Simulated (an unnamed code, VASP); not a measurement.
# Timings for ZnSe: HSE06 and more

The system is a periodic cell of composition ZnSe. A run at the HSE06 level (128 atoms, 1×1×1 k mesh) finished in 3.6 min in the unnamed code, on one NVIDIA GB200 GPU and 8 threads of an Arm Neoverse V2.

Cell: 128 atoms, space group F-43m, edges of 15.934 Å, angles of 60°, 22.35 Å³ per atom. Single points with forces, populations and analysis of states, run with the unnamed code. Settings: a 1×1×1 k mesh; no spin polarisation. Hardware for each run: one NVIDIA GB200 GPU and 8 threads of an Arm Neoverse V2.
- r²SCAN (plane waves to 500 eV with PAW): 10 s; gap 1.93 eV
- HSE06 (plane waves to 420 eV with PAW): 3.6 min; gap 2.52 eV

No ratio is drawn from the two times, since the runs differ in settings.

The cell is the same as above. Single point with forces and stress, run with VASP 6.6.1. Settings: plane waves to 520 eV with PAW (Se, Zn); a 1×1×1 shifted k mesh; no spin polarisation; symmetry off; PBEsol. Result: gap 1.70 eV, pressure 0.5 GPa.

A busy host probably lengthened the run of PBEsol.

The HSE06 run was launched with `dft run in.yaml --threads 8 --pin off --max-ram 118750MiB --runs-dir r --events-out ev --progress --plain --backend cuda --devices 0, --max-vram 170GiB`.

Each time is the wall time of a single run on a shared host, where other jobs can slow it. Other jobs may have used the GPU too. The times of the unnamed code are those of a development build of December 2026. Gaps are read on the k mesh, which can miss the band edges. Results belong to these settings; their convergence is not shown here.
